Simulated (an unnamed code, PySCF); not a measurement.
# The cost of calculations on ZnH2

ZnH2 (SMILES [ZnH2]) has 3 atoms, and is taken here as neutral and with spin multiplicity 3, which need not be its ground state. A run at the PBE0-D4/def2-TZVP level (60 basis functions) finished in the unnamed code, on 4 threads of an Arm Neoverse V1.

Neighbour distances: Zn–H 1.50 Å. Single points, computed with PySCF 2.14.0. Settings: STO-3G (20 functions).

| Method | Energy (hartree) | Correlation energy (hartree) | Wall time | Hardware | Notes |
| --- | --- | --- | --- | --- | --- |
| r²SCAN | −1759.84420 | – | 8.7 s | 1 thread, Arm Neoverse V2 | unrestricted |
| B3LYP | −1759.78226 | – | 12 s | 1 thread, Arm Neoverse V2 | unrestricted |
| M06-2X | −1759.67766 | – | 48 s | 1 thread, Arm Neoverse V2 | unrestricted |
| PBE0 | −1759.56658 | – | 28 s | 1 thread, Arm Neoverse V2 | unrestricted |
| B2PLYP | −1759.44969 | – | 8.1 s | 1 thread, Arm Neoverse V2 | 5 frozen orbitals; unrestricted |
| MP2 | −1758.51430 | −0.04045 | 0.91 s | 1 thread, Arm Neoverse V1 | 5 frozen orbitals; unrestricted |
| CCSD(T) | −1758.55843 | −0.09708 | 0.94 s | 1 thread, Arm Neoverse V2 | 5 frozen orbitals; restricted open-shell |

On like hardware and at like settings, PBE0 took about 3.2 times as long as r²SCAN, and B2PLYP about as long. No ratio to r²SCAN is drawn for MP2 or CCSD(T), since the runs differ in hardware or settings. ⟨S²⟩ of the unrestricted determinant reaches 3.00, against 2.00 for a pure spin state.

Another geometry was used too. Neighbour distances: Zn–H 1.53 Å. Single points, computed with the unnamed code. Settings: def2-TZVP (60 functions); unrestricted; no search from other starts. Each run used 4 threads of an Arm Neoverse V1.

| Method | Energy (hartree) | Notes |
| --- | --- | --- |
| PBE-D4 | −1780.09020 | started from an earlier run |
| r²SCAN-D4 | −1780.34342 | started from an earlier run |
| PBE0-D4 | −1780.10309 |  |

No ratio to PBE-D4 is drawn for r²SCAN-D4 or PBE0-D4, because of different settings or a start from an earlier run.

The PBE0-D4/def2-TZVP run was launched with `dft run in.yaml --threads 4 --pin off --events-out ev --progress --plain --max-ram 3916MiB`.

Each time is the wall time of a single run on a host shared with other jobs, which makes it rough. The unnamed code was a development build of December 2026. Results belong to these settings; their convergence is not shown here.
